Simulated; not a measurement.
# MgBSi127: results and run times by method

The system is a supercell of composition MgBSi127. A run at the HSE06 level (129 atoms, 1×1×1 shifted k mesh) finished in 2.0 min, on one NVIDIA GB200 GPU and 8 threads of an Arm Neoverse V2. Every run below took under five minutes.

Cell: 129 atoms, edges of 15.366 Å, angles of 60°, 19.89 Å³ per atom. Single points with forces, populations and analysis of states, run with an electronic-structure code. Settings: a 1×1×1 shifted k mesh; spin-polarised; symmetry off. Each run used one NVIDIA GB200 GPU and 8 threads of an Arm Neoverse V2.

| Method | Basis | Gap (eV) | Largest force (eV/Å) | Net moment (μB) | Wall time |
| --- | --- | --- | --- | --- | --- |
| r²SCAN | PAW, 500 eV | 0.07 | 0.119 | 0.95 | 17 s |
| HSE06 | PAW, 420 eV | – | 0.089 | – | 2.0 min |

No cost ratio is given, since the runs differ in settings. At one k point in this cell, the results of HSE06 may be off.

The HSE06 run was launched with `dft run in.yaml --threads 8 --pin off --max-ram 118750MiB --runs-dir r --events-out ev --progress --plain --backend cuda --devices 0, --max-vram 170GiB`.

Times are wall-clock times, each measured once on a host shared with other jobs, which makes it rough. Other jobs may have used the GPU too. The times of the program are those of a development build of December 2026. With spin, its times can include a search for a lower state. Gaps lie between the cell's highest filled and lowest empty level on the k mesh. Results belong to these settings; their convergence is not shown here.
